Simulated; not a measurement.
# How long does HSE06 take for ScAlP2?

The system is a crystal of composition ScAlP2. A run at the HSE06 level (4 atoms, 4×4×4 k mesh) needed 12 s, on 4 threads of an Arm Neoverse V1. Every run below took under a minute.

Cell: 4 atoms, space group R-3m, edges of 6.348 Å, angles of 33.6°, 17.47 Å³ per atom. Single points with forces and stress, run with an electronic-structure code. Settings: plane waves to 420 eV with PAW; no spin polarisation. Hardware for each run: 4 threads of an Arm Neoverse V1.
- PBE (6×6×6 mesh): 0.77 s; no gap, pressure 0.6 GPa, largest force 0.014 eV/Å
- HSE06 (4×4×4 mesh): 12 s; no gap, pressure −0.7 GPa, largest force 0.042 eV/Å

No cost ratio is given, since the runs differ in settings.

The HSE06 run was launched with `dft run input.yaml --threads 4 --pin off --max-ram 3686MiB --backend cpu --events-out ev --progress --plain --runs-dir out`.

Times are wall-clock times, each measured once on a host shared with other jobs, which makes it rough. The program was a development build of December 2026, and later builds may differ in speed. The 4×4×4 mesh is coarse, and a denser one would cost more. Results belong to these settings; their convergence is not shown here.
